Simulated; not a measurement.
# What PBE and CCSD(T) cost for Si4O

Si4O has 5 atoms, and is taken here as neutral and with spin multiplicity 1. A run at the CCSD(T)/def2-TZVPP level (199 basis functions) took 14 s, on 4 threads of an Intel Xeon 6975P-C (Granite Rapids), building on an earlier run.

Neighbour distances: Si–Si 2.20 to 2.60 Å, Si–O 1.70 to 1.71 Å. Single points, run with an electronic-structure code. Settings: no search from other starts. Each one ran with 4 threads of an Intel Xeon 6975P-C (Granite Rapids).

| Method | Basis | Energy (hartree) | Correlation energy (hartree) | HOMO–LUMO gap (eV) | Wall time | Notes |
| --- | --- | --- | --- | --- | --- | --- |
| PBE-D4 | def2-TZVP (179 functions) | −1232.58730 | – | 1.15 | 0.95 s | started from an earlier run |
| r²SCAN-D4 | def2-TZVP (179 functions) | −1233.08239 | – | 1.34 | 1.5 s | started from an earlier run |
| HF | 6-31G (61 functions) | −1230.25587 | – | 7.19 | 0.25 s |  |
| B3LYP-D4 | 6-31G (61 functions) | −1233.01455 | – | 2.24 | 0.55 s |  |
| PBE0-D4 | def2-TZVP (179 functions) | −1232.66752 | – | 2.75 | 1.6 s | started from an earlier run |
| PBE-QIDH | def2-TZVP (179 functions) | −1232.28718 | – | – | 2.1 s | 21 frozen orbitals; started from an earlier run |
| MP2 | def2-TZVP (179 functions) | −1231.23090 | −0.65309 | – | 1.6 s | 21 frozen orbitals; started from an earlier run |
| RPA@PBE | def2-TZVP (179 functions) | −1231.57740 | −1.07038 | – | 2.1 s | 21 frozen orbitals; started from an earlier run |
| CCSD(T) | def2-TZVPP (199 functions) | −1231.30430 | −0.72605 | – | 14 s | 21 frozen orbitals; started from an earlier run |

No ratio to PBE-D4/def2-TZVP is drawn for the higher levels, because of different settings or a start from an earlier run.

The CCSD(T)/def2-TZVPP run was launched with `dft run in.yaml --threads 4 --pin off --events-out ev --progress --plain --max-ram 4787MiB`.

Times are wall-clock times, each measured once on a shared host, where other jobs can slow it. The program was a development build of December 2026, and later builds may differ in speed. The results hold for the settings shown, and need not be converged.
